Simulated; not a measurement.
# Timings for Sn2H10O9: PBE and PBE0

Sn2H10O9 has 21 atoms, and is taken here as neutral and with spin multiplicity 3, which need not be its ground state. A run at the PBE0-D4/def2-SVP level (228 basis functions) finished in 45 s, on 4 threads of an Arm Neoverse V2. Every run below took under a minute.

Neighbour distances: Sn–Sn 3.38 Å, Sn–O 2.01 to 2.28 Å, O–H 0.98 to 1.03 Å. Single points, run with an electronic-structure code. Settings: def2-SVP (228 functions); unrestricted; no search from other starts; core potential. Each one ran with 4 threads of an Arm Neoverse V2.
- PBE-D4 (started from an earlier run): 20 s; energy −1110.43111 hartree
- PBE0-D4: 45 s; energy −1110.39004 hartree

No cost ratio is given, since the runs differ in settings.

The PBE0-D4 run was launched with `dft run in.yaml --threads 4 --pin off --events-out ev --progress --plain --max-ram 6963MiB`.

Each time is the wall time of a single run on a host shared with other jobs, which makes it rough. The times of the program are those of a development build of December 2026. Results belong to these settings; their convergence is not shown here.
